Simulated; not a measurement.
# What HF and r²SCAN cost for C2HFGa

C2HFGa (SMILES [C]#[C][GaH][F]) has 5 atoms, and is taken here as neutral and with spin multiplicity 2. A run at the r²SCAN-D4/def2-SVP level (79 basis functions) finished in 4.2 s, on 1 thread of an Arm Neoverse V2.

Neighbour distances: Ga–F 1.74 Å, Ga–C 1.97 Å, C–C 1.20 Å, Ga–H 1.55 Å. Single points, run with an electronic-structure code. Settings: unrestricted. Each run used 1 thread of an Arm Neoverse V2.
- r²SCAN-D4 (def2-SVP, 79 functions; no search from other starts): 4.2 s; energy −2100.88423 hartree
- HF (STO-3G, 34 functions): 6.0 s; energy −2074.21417 hartree

No ratio is drawn from the two times, since the runs differ in settings. ⟨S²⟩ of the unrestricted determinant reaches 2.30, against 0.75 for a pure spin state.

The r²SCAN-D4/def2-SVP run was launched with `dft run input.yaml --threads 1 --pin off --max-ram 2610MiB --events-out events.jsonl --progress --plain --runs-dir runs`.

Times are wall-clock times, each measured once on a shared host, where other jobs can slow it. The program was a development build of December 2026, and later builds may differ in speed. Unless noted, its times include a search for a lower state from other starts. Results belong to these settings; their convergence is not shown here.
